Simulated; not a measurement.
# C3H5B3N4 at 3 levels of theory: results, times and hardware

C3H5B3N4 (SMILES C#CB1NBNB(C#N)N1) has 15 atoms, and is taken here as neutral and with spin multiplicity 1. A run at the CCSD(T)/def2-SVP level (165 basis functions) took 3.3 min, on 2 threads of an Intel Xeon at 2.5 GHz (Skylake/Cascade Lake). Every run below took under five minutes.

Neighbour distances include: C–N 1.16 Å, C–C 1.22 Å, B–N 1.42 to 1.44 Å, B–C 1.54 to 1.56 Å. Single points, run with an electronic-structure code. Each one ran with 2 threads of an Intel Xeon at 2.5 GHz (Skylake/Cascade Lake).

| Method | Basis | Energy (hartree) | Correlation energy (hartree) | Wall time | Notes |
| --- | --- | --- | --- | --- | --- |
| MP2 | def2-TZVPP (380 functions) | −410.27125 | −1.51424 | 53 s | 10 frozen orbitals |
| CCSD(T) | def2-SVP (165 functions) | −409.64041 | −1.34347 | 3.3 min | 10 frozen orbitals |

No cost ratio is given, since the runs differ in settings.

Another geometry was used too. Neighbour distances include: C–N 1.15 Å, C–C 1.20 Å, B–N 1.41 to 1.42 Å, B–C 1.52 to 1.54 Å. Single point, run with an electronic-structure code. Settings: def2-SVP (165 functions); no search from other starts. r²SCAN-D4 took 6.3 s on 2 threads of an Intel Xeon at 2.5 GHz (Skylake/Cascade Lake). Result: energy −410.54990 hartree, HOMO–LUMO gap 5.29 eV.

The CCSD(T)/def2-SVP run was launched with `dft run input.yaml --threads 2 --pin off --max-ram 5220MiB --events-out events.jsonl --progress --plain --runs-dir runs`.

Each time is the wall time of a single run on a host shared with other jobs, which makes it rough. The times of the program are those of a development build of December 2026. Unless noted, its times include a search for a lower state from other starts. Results belong to these settings; their convergence is not shown here.
